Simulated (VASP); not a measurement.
# FeCo3Al4: results and run times by method

The system is a crystal of composition FeCo3Al4. A run at the r²SCAN level (8 atoms, 10×10×10 k mesh) needed 7.8 min in VASP, with 1 MPI rank on an AMD EPYC 9R45 (Zen 5).

Cell: 8 atoms, space group Im-3m, edges of 4.944 Å, angles of 109.5°, 11.63 Å³ per atom. Single points, computed with VASP 6.6.1. Settings: plane waves to 520 eV with PAW (Al, Co, Fe); a 10×10×10 k mesh; no spin polarisation.

| Method | Gap (eV) | Pressure (GPa) | Wall time | Hardware | Notes |
| --- | --- | --- | --- | --- | --- |
| PBE | none | 0.0 | 3.5 min | 1 MPI rank, AMD EPYC 7R13 (Zen 3) | also fields on a grid |
| r²SCAN | none | −5.8 | 7.8 min | 1 MPI rank, AMD EPYC 9R45 (Zen 5) |  |

No ratio is drawn from the two times, since the runs differ in hardware and settings. The time of r²SCAN includes a first step with PBE, which took 1.7 min.

Each step of the r²SCAN run was launched with `mpirun -np 1 vasp_std > vasp.out`.

Each time is the wall time of a single run on a host shared with other jobs, which makes it rough. Results belong to these settings; their convergence is not shown here.
